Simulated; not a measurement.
# The cost of calculations on C2H6BFS

C2H6BFS has 11 atoms, and is taken here with a charge of +1 and with spin multiplicity 2. A run at the ωB97X-V/x2c-TZVPPall level (250 basis functions) took 36 s, on 4 threads of an Arm Neoverse V2. Every run below took under a minute.

Neighbour distances include: B–S 1.81 Å, B–F 1.33 Å, C–C 1.53 Å, B–C 1.56 Å. Single points, computed with an electronic-structure code. Settings: x2c-TZVPPall (250 functions); unrestricted. Each one ran with 4 threads of an Arm Neoverse V2.

| Method | Energy (hartree) | Wall time | Notes |
| --- | --- | --- | --- |
| PBE-D3(BJ) | −603.33861 | 29 s |  |
| ωB97X-V | −603.61573 | 36 s | also forces |

No ratio is drawn from the two times, since the runs differ in settings.

The ωB97X-V run was launched with `dft run in.yaml --threads 4 --pin off --events-out ev --progress --plain --max-ram 10444MiB`.

Times are wall-clock times, each measured once on a shared host, where other jobs can slow it. The program was a development build of December 2026, and later builds may differ in speed. Unless noted, its times include a search for a lower state from other starts. Results belong to these settings; their convergence is not shown here.
